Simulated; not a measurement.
# The cost of calculations on C2H2Be2O

C2H2Be2O has 7 atoms, and is taken here as neutral and with spin multiplicity 1. A run at the r²SCAN-D4/def2-SVP level (70 basis functions) needed 2.5 s, on 1 thread of an Arm Neoverse N1.

Neighbour distances include: C–O 1.17 Å, C–C 1.27 Å, Be–C 1.66 Å, Be–Be 2.32 Å. Single points, run with an electronic-structure code. Each one ran with 1 thread of an Arm Neoverse N1.
- r²SCAN-D4 (def2-SVP, 70 functions; no search from other starts): 2.5 s; energy −181.85764 hartree
- HF (STO-3G, 27 functions): 0.20 s; energy −178.64087 hartree

No ratio is drawn from the two times, since the runs differ in settings.

The r²SCAN-D4/def2-SVP run was launched with `dft run input.yaml --threads 1 --pin off --max-ram 2610MiB --events-out events.jsonl --progress --plain --runs-dir runs`.

Each time is the wall time of a single run on a host shared with other jobs, which makes it rough. The program was a development build of December 2026, and later builds may differ in speed. Unless noted, its times include a search for a lower state from other starts. The results hold for the settings shown, and need not be converged.
